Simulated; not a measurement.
Si2HOCl: results and run times by method

Si2HOCl has 5 atoms, and is taken here as neutral and with spin multiplicity 1. A run at the CCSD(T)/def2-TZVPP level (171 basis functions) needed 20 s, on 2 threads of an Intel Xeon Platinum 8488C (Sapphire Rapids).

Neighbour distances: Si–Cl 2.38 Å, Si–Si 2.40 Å, Si–O 1.69 Å, Si–H 1.72 Å. Single points, computed with an electronic-structure code. Settings: def2-TZVPP (171 functions). Each one ran with 2 threads of an Intel Xeon Platinum 8488C (Sapphire Rapids).

Method     Energy (hartree)  Correlation energy (hartree)  HOMO–LUMO gap (eV)  Wall time  Notes
PBE-D4     −1114.58847       –                             –                   1.4 s
r²SCAN-D4  −1115.01603       –                             –                   2.5 s
B3LYP-D4   −1115.19691       –                             –                   2.0 s
PBE0-D4    −1114.66692       –                             5.94                2.0 s
ωB97M-V    −1115.06795       –                             –                   5.5 s
CCSD(T)    −1113.62324       −0.70320                      –                   20 s       16 frozen orbitals

With matching settings and hardware, r²SCAN-D4 took about 1.7 times as long as PBE-D4, ωB97M-V about 3.8 times and CCSD(T) about 13 times.

The CCSD(T) run was launched with:
    dft run in.yaml --threads 2 --pin off --events-out ev --progress --plain --max-ram 4352MiB

Each time is the wall time of a single run on a shared host, where other jobs can slow it. The times of the program are those of a development build of December 2026. Unless noted, its times include a search for a lower state from other starts. The results hold for the settings shown, and need not be converged.
